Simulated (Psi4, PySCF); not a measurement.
Timings for CH3BFN: PBE and more

CH3BFN (SMILES C#[N+][BH2-]F) has 7 atoms, and is taken here as neutral and with spin multiplicity 1.

Neighbour distances include: B–F 1.38 Å, C–N 1.15 Å, B–N 1.61 Å, C–H 1.08 Å. NMR calculations, run with PySCF 2.14.0 (with in-house routines). Settings: pcSseg-2 (186 functions); density fitting. Hardware for each run: 1 thread of an Arm Neoverse V1.

Method    Mean C shielding (ppm)  Mean H shielding (ppm)  HOMO–LUMO gap (eV)  Wall time
LDA       60.0                    26.26                   3.51                12 s
PBE       66.7                    26.81                   3.64                15 s
B3LYP     67.6                    27.36                   5.60                8.9 s
PBE0      69.9                    27.21                   6.06                8.9 s
mPW1PW91  69.5                    27.28                   6.07                8.9 s

At the same numerical settings on the same kind of machine, PBE0 took about 0.61 times as long as PBE. A ratio under one can come from fewer iterations or a quieter host.

Another geometry was used too. Neighbour distances include: B–F 1.39 Å, C–N 1.14 Å, B–N 1.50 Å, C–H 1.06 Å. Single points, computed with Psi4 1.11. Settings: def2-SVPD (107 functions).

Method     Energy (hartree)  HOMO–LUMO gap (eV)  Dipole (D)  Notes
CAM-B3LYP  −219.11221        8.49                6.88        also forces
B2PLYP     −219.00844        –                   –           4 frozen orbitals; density fitting for correlation

The B2PLYP/def2-SVPD run was launched with:
    python run_ase.py

Times are wall-clock times, each measured once on a shared host, where other jobs can slow it. The results hold for the settings shown, and need not be converged.
